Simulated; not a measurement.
# In6Se6 at 3 levels of theory: results, times and hardware

The system is a sheet of composition In6Se6. A run at the HSE06 level (12 atoms, 6×6×1 k mesh) finished in 6.7 min, on 8 threads of an Intel Xeon Platinum 8259CL (Cascade Lake). Every run below took under ten minutes.

Cell: 12 atoms, edges of 4.000, 4.000 and 67.840 Å, angles of 90°, 90° and 120°. Single points with analysis of states, run with an electronic-structure code. Settings: no spin polarisation.

| Method | Basis | k mesh | Gap (eV) | Wall time | Hardware | Notes |
| --- | --- | --- | --- | --- | --- | --- |
| PBE | PAW, 420 eV | 9×9×1 | 0.79 | 26 s | 8 threads, Intel Xeon 6975P-C (Granite Rapids) | also fields on a grid |
| r²SCAN | PAW, 500 eV | 10×10×1 | 1.19 | 43 s | 8 threads, Intel Xeon Platinum 8259CL (Cascade Lake) |  |
| HSE06 | PAW, 420 eV | 6×6×1 | 1.53 | 6.7 min | 8 threads, Intel Xeon Platinum 8259CL (Cascade Lake) | also fields on a grid |

No ratio to PBE is drawn for r²SCAN or HSE06, since the runs differ in hardware and settings.

The HSE06 run was launched with `dft run input.yaml --threads 8 --pin off --max-ram 24576MiB --backend cpu --events-out ev --progress --plain --runs-dir out`.

Each time is the wall time of a single run on a host shared with other jobs, which makes it rough. The times of the program are those of a development build of December 2026. Gaps are read on the k mesh, which can miss the band edges. Results belong to these settings; their convergence is not shown here.
